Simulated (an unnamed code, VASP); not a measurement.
# The cost of calculations on Ta

The system is a wire of composition Ta. A relaxation of the atoms and part of the cell at the r²SCAN level (1 atom, 1×1×25 k mesh) finished in 75 s in the unnamed code, on 2 threads of an Intel Xeon at 2.7 GHz.

Starting cell: 1 atom, edges of 9.000, 9.300 and 2.576 Å, angles of 90°. Relaxation of the atoms and part of the cell, run with the unnamed code. Further output: populations and fields on a grid. Settings: plane waves to 500 eV with PAW; a 1×1×25 k mesh; spin-polarised. r²SCAN took 75 s on 2 threads of an Intel Xeon at 2.7 GHz. Result: no gap, net moment 1.16 μB.

Another structure of this composition: 1 atom, edges of 9.000, 9.300 and 2.587 Å, angles of 90°. Single point with populations, computed with VASP 6.6.1. Settings: plane waves to 520 eV with PAW (Ta_pv); a 1×1×25 k mesh; spin-polarised; PBE, with 1 MPI rank on an Intel Xeon 6975P-C (Granite Rapids). Result: no gap, net moment 1.28 μB.

The r²SCAN run was launched with `dft run input.yaml --threads 2 --pin off --max-ram 5120MiB --backend cpu --events-out ev --progress --plain --runs-dir out`.

Times are wall-clock times, each measured once on a host shared with other jobs, which makes it rough. The unnamed code was a development build of December 2026, and later builds may differ in speed. With spin, its times can include a search for a lower state. The 1×1×25 mesh is coarse, and a denser one would cost more. Some runs may not have reached the lowest state. Results belong to these settings; their convergence is not shown here.
